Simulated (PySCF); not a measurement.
# AlHCl3: results and run times by method

AlHCl3 (SMILES [Cl][Al]([Cl])[ClH+]) has 5 atoms, and is taken here with a charge of +1 and with spin multiplicity 1. A run at the PBE0-D3(BJ)/aug-cc-pVTZ level (223 basis functions) needed 6.5 s in PySCF, on 1 thread of an Arm Neoverse V1.

Neighbour distances: Al–Cl 2.03 to 2.35 Å, Cl–H 1.31 Å. Single points, run with PySCF 2.14.0 (with in-house routines). Settings: density fitting. Each one ran with 1 thread of an Arm Neoverse V1.

| Method | Basis | Energy (hartree) | HOMO–LUMO gap (eV) | Wall time |
| --- | --- | --- | --- | --- |
| OPBE | def2-TZVP (154 functions) | −1623.43110 | 5.81 | 7.0 s |
| PBE-D3(BJ) | def2-TZVP (154 functions) | −1622.84500 | 5.43 | 6.4 s |
| r²SCAN-D3(BJ) | def2-TZVP (154 functions) | −1623.42800 | 6.22 | 9.8 s |
| HF | def2-TZVP (154 functions) | −1620.93312 | 14.43 | 1.3 s |
| B3LYP-D3(BJ) | def2-TZVP (154 functions) | −1623.61402 | 7.16 | 2.9 s |
| HSE06 | def2-TZVP (154 functions) | −1623.04198 | 6.94 | 8.1 s |
| PBE0-D3(BJ) | def2-TZVP (154 functions) | −1622.97785 | 7.74 | 2.9 s |
| PBE0-D3(BJ) | aug-cc-pVTZ (223 functions) | −1623.00107 | 7.73 | 6.5 s |

On like hardware and at like settings, HSE06/def2-TZVP took about 1.3 times as long as PBE-D3(BJ)/def2-TZVP. No ratio to PBE-D3(BJ)/def2-TZVP is drawn for the other higher levels, because of different settings or a very short run.

Times are wall-clock times, each measured once on a shared host, where other jobs can slow it. Results belong to these settings; their convergence is not shown here.
